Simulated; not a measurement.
# Na31Cl33 at 2 levels of theory: results, times and hardware

The system is a supercell of composition Na31Cl33 with a charge of −1 per cell. A run at the HSE06 level (64 atoms, 1×1×1 shifted k mesh) took 51 s, on one NVIDIA GB300 GPU and 8 threads of an Arm Neoverse V2.

Cell: 64 atoms, edges of 11.200 Å, angles of 90°, 21.95 Å³ per atom. Single point with forces, populations and analysis of states, run with an electronic-structure code. Settings: plane waves to 420 eV with PAW; a 1×1×1 shifted k mesh; spin-polarised; symmetry off. HSE06 took 51 s on one NVIDIA GB300 GPU and 8 threads of an Arm Neoverse V2. Result: largest force 0.084 eV/Å.

At one k point in this cell, the results of HSE06 may be off.

Starting cell: 64 atoms, edges of 11.200 Å, angles of 90°, 21.95 Å³ per atom. Its atoms' positions may differ from those above. Relaxation of the atoms, run with an electronic-structure code. Further output: populations. Settings: plane waves to 420 eV with PAW; a 1×1×1 shifted k mesh; spin-polarised; symmetry off. PBEsol took 32 s on one NVIDIA GB300 GPU and 8 threads of an Arm Neoverse V2. Result: gap 0.74 eV, net moment 1.00 μB.

The HSE06 run was launched with `dft run in.yaml --threads 8 --pin off --max-ram 118750MiB --runs-dir r --events-out ev --progress --plain --backend cuda --devices 0,`.

Times are wall-clock times, each measured once on a shared host, where other jobs can slow it. Other jobs may have used the GPU too. The times of the program are those of a development build of December 2026. With spin, its times can include a search for a lower state. Gaps lie between the cell's highest filled and lowest empty level on the k mesh. Results belong to these settings; their convergence is not shown here.
